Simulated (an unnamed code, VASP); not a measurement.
# Bi2S2O at 2 levels of theory: results, times and hardware

The system is a crystal of composition Bi2S2O. A relaxation of cell and atoms at the r²SCAN+rVV10 level (10 atoms, 4×4×4 k mesh) needed 2.5 min in the unnamed code, on 4 threads of an Arm Neoverse V2.

Starting cell: 10 atoms, space group Cmcm, edges of 5.692, 5.692 and 7.700 Å, angles of 90°, 90° and 77.5°, 24.36 Å³ per atom. Relaxation of cell and atoms, computed with the unnamed code. Settings: plane waves to 500 eV with PAW; a 4×4×4 k mesh; no spin polarisation. r²SCAN+rVV10 took 2.5 min on 4 threads of an Arm Neoverse V2. Result: relaxed volume 25.21 Å³/atom, no gap.

The cell is the same as at the start above. Single point with forces and stress, run with VASP 6.6.1. Settings: plane waves to 600 eV with PAW (Bi_d, O, S); a 4×4×4 k mesh; no spin polarisation; PBEsol. Result: no gap, pressure 0.0 GPa, largest force 0.032 eV/Å.

The r²SCAN+rVV10 run was launched with `dft run input.yaml --threads 4 --pin off --max-ram 4608MiB --backend cpu --events-out ev --progress --plain --runs-dir out`.

Times are wall-clock times, each measured once on a shared host, where other jobs can slow it. The unnamed code was a development build of December 2026, and later builds may differ in speed. Results belong to these settings; their convergence is not shown here.
